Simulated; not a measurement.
# Timings for InSnSiH2F: HF and r²SCAN

InSnSiH2F has 6 atoms, and is taken here as neutral and with spin multiplicity 1. A run at the r²SCAN-D4/def2-SVP level (94 basis functions) took 2.9 s, on 1 thread of an Intel Xeon Platinum 8259CL (Cascade Lake). Every run below took under ten seconds.

Neighbour distances: Sn–Si 2.61 Å, Si–F 1.71 Å. No bond of normal length joins SnSiF, In, H and H, which come within 2.30 Å. Single points, run with an electronic-structure code. Each run used 1 thread of an Intel Xeon Platinum 8259CL (Cascade Lake).
- r²SCAN-D4 (def2-SVP, 94 functions; no search from other starts; core potential): 2.9 s; energy −794.85010 hartree, HOMO–LUMO gap 1.12 eV
- HF (STO-3G, 70 functions): 3.6 s; energy −12030.73886 hartree

No ratio is drawn from the two times, since the runs differ in settings.

The r²SCAN-D4/def2-SVP run was launched with `dft run input.yaml --threads 1 --pin off --max-ram 2610MiB --events-out events.jsonl --progress --plain --runs-dir runs`.

Times are wall-clock times, each measured once on a host shared with other jobs, which makes it rough. The program was a development build of December 2026, and later builds may differ in speed. Unless noted, its times include a search for a lower state from other starts. Results belong to these settings; their convergence is not shown here.
